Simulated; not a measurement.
# What PBE and CCSD(T) cost for Li4Se

Li4Se has 5 atoms, and is taken here as neutral and with spin multiplicity 1. A run at the CCSD(T)/def2-TZVPP level (124 basis functions) finished in 14 s, on 4 threads of an Arm Neoverse N1, building on an earlier run. Every run below took under a minute.

Neighbour distances: Li–Se 2.22 to 2.35 Å, Li–Li 2.69 to 3.10 Å. Single points, computed with an electronic-structure code. Settings: no search from other starts; started from an earlier run. Each run used 4 threads of an Arm Neoverse N1.

| Method | Basis | Energy (hartree) | Correlation energy (hartree) | HOMO–LUMO gap (eV) | Dipole (D) | Wall time | Notes |
| --- | --- | --- | --- | --- | --- | --- | --- |
| PBE-D4 | def2-TZVP (104 functions) | −2431.27978 | – | 1.14 | 4.84 | 1.4 s | also forces |
| r²SCAN-D4 | def2-TZVP (104 functions) | −2431.70010 | – | 1.74 | – | 2.6 s |  |
| PBE0-D4 | def2-TZVP (104 functions) | −2431.37603 | – | 2.20 | – | 1.6 s |  |
| r²SCAN0-D4 | def2-TZVP (104 functions) | −2431.69338 | – | 2.57 | – | 2.9 s |  |
| ωB97M-V | def2-TZVP (104 functions) | −2431.56151 | – | 4.04 | – | 6.0 s |  |
| CCSD(T) | def2-TZVPP (124 functions) | −2430.23623 | −0.48205 | – | – | 14 s | 9 frozen orbitals |

No ratio to PBE-D4/def2-TZVP is drawn for the higher levels, since the runs differ in settings.

The CCSD(T)/def2-TZVPP run was launched with `dft run in.yaml --threads 4 --pin off --events-out ev --progress --plain --max-ram 3916MiB`.

Times are wall-clock times, each measured once on a shared host, where other jobs can slow it. The program was a development build of December 2026, and later builds may differ in speed. The results hold for the settings shown, and need not be converged.
